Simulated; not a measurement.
# The cost of calculations on BH3

The system is a crystal of composition BH3. A relaxation of cell and atoms at the r²SCAN level (4 atoms, 6×6×6 k mesh) finished in 9.1 s, on 1 thread of a virtual AMD Turin (Zen 5). Every run below took under ten seconds.

Starting cell: 4 atoms, space group P6/mmm, edges of 3.535, 3.535 and 3.730 Å, angles of 90°, 90° and 120°, 10.09 Å³ per atom. Relaxations of cell and atoms, computed with an electronic-structure code. Settings: a 6×6×6 k mesh; no spin polarisation.

| Method | Basis | Relaxed volume (Å³/atom) | Gap (eV) | Wall time | Hardware |
| --- | --- | --- | --- | --- | --- |
| PBE | PAW, 420 eV | 4.84 | none | 3.4 s | 1 thread, Intel Xeon 6975P-C (Granite Rapids) |
| r²SCAN | PAW, 500 eV | 4.76 | none | 9.1 s | 1 thread, virtual AMD Turin (Zen 5) |

No cost ratio is given, since the runs differ in hardware and settings.

The r²SCAN run was launched with `dft run input.yaml --threads 1 --pin off --max-ram 3072MiB --backend cpu --events-out ev --progress --plain --runs-dir out`.

Times are wall-clock times, each measured once on a host shared with other jobs, which makes it rough. The program was a development build of December 2026, and later builds may differ in speed. Results belong to these settings; their convergence is not shown here.
